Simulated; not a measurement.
Li8S4 at 9 levels of theory: results, times and hardware

Li8S4 has 12 atoms, and is taken here with a charge of −1 and with spin multiplicity 2. A run at the RPA@PBE/def2-TZVPD level (320 basis functions) finished in 37 s, on 4 threads of an Arm Neoverse V1, building on an earlier run. Every run below took under a minute.

Neighbour distances: Li–S 2.24 to 2.58 Å, Li–Li 2.49 to 3.16 Å. Single points, computed with an electronic-structure code. Settings: unrestricted; no search from other starts. Each one ran with 4 threads of an Arm Neoverse V1.

Method      Basis                       Energy (hartree)  Correlation energy (hartree)  Wall time  Notes
PBE-D4      def2-TZVPD (320 functions)  −1652.75019       –                             19 s       started from an earlier run; also forces
r²SCAN-D4   def2-TZVPD (320 functions)  −1653.47562       –                             36 s       started from an earlier run
HF          STO-3G (76 functions)       −1632.23986       –                             0.80 s
LC-ωPBE     def2-TZVPD (320 functions)  −1653.03755       –                             21 s       started from an earlier run
PBE0-D4     def2-TZVPD (320 functions)  −1652.91542       –                             31 s       started from an earlier run
r²SCANh-D4  def2-TZVPD (320 functions)  −1653.46763       –                             46 s       started from an earlier run
PBE-QIDH    def2-TZVPD (320 functions)  −1652.59177       –                             35 s       20 frozen orbitals; started from an earlier run
MP2         def2-TZVPD (320 functions)  −1651.43045       −1.05075                      26 s       20 frozen orbitals; started from an earlier run
RPA@PBE     def2-TZVPD (320 functions)  −1652.16879       −1.86300                      37 s       20 frozen orbitals; started from an earlier run

No ratio to PBE-D4/def2-TZVPD is drawn for the higher levels, since the runs differ in settings. The highest filled level lies above zero in at least one run, where the extra charge is then held only by the finite basis.

The RPA@PBE/def2-TZVPD run was launched with:
    dft run in.yaml --threads 4 --pin off --events-out ev --progress --plain --max-ram 4787MiB

Times are wall-clock times, each measured once on a shared host, where other jobs can slow it. The times of the program are those of a development build of December 2026. Results belong to these settings; their convergence is not shown here.
